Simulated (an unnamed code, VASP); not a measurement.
# The cost of calculations on Ca2F4

The system is an interface cell of composition Ca2F4. A run at the HSE06 level (6 atoms, 4×4×2 k mesh) finished in 7.3 s in the unnamed code, on one NVIDIA GB300 GPU and 8 threads of an Arm Neoverse V2.

Cell: 6 atoms, edges of 3.833, 3.833 and 5.421 Å, angles of 90°. Single points with forces, populations and analysis of states, computed with the unnamed code. Settings: a 4×4×2 k mesh; no spin polarisation. Each run used one NVIDIA GB300 GPU and 8 threads of an Arm Neoverse V2.

| Method | Basis | Gap (eV) | Wall time |
| --- | --- | --- | --- |
| r²SCAN | PAW, 500 eV | 8.09 | 2.5 s |
| HSE06 | PAW, 420 eV | 9.51 | 7.3 s |

No ratio is drawn from the two times, since the runs differ in settings.

Another structure of this composition: 6 atoms, edges of 4.072, 4.072 and 5.266 Å, angles of 90°. Single points with forces and stress, run with VASP 6.6.1. Settings: no spin polarisation. Hardware for each run: 1 MPI rank on an Intel Xeon.

| Method | Basis | k mesh | Gap (eV) |
| --- | --- | --- | --- |
| PBEsol | PAW (Ca_sv, F), 520 eV | 6×6×4 | 6.23 |
| r²SCAN | PAW (Ca_sv, F), 580 eV | 4×4×2 | 7.05 |
| HSE06 | PAW (Ca_sv, F), 520 eV | 4×4×2 | 8.44 |

The HSE06 (unnamed code) run was launched with `dft run in.yaml --threads 8 --pin off --max-ram 118750MiB --runs-dir r --events-out ev --progress --plain --backend cuda --devices 0,`.

Each time is the wall time of a single run on a host shared with other jobs, which makes it rough. Other jobs may have used the GPU too. The unnamed code was a development build of December 2026, and later builds may differ in speed. Gaps lie between the cell's highest filled and lowest empty level on the k mesh. Results belong to these settings; their convergence is not shown here.
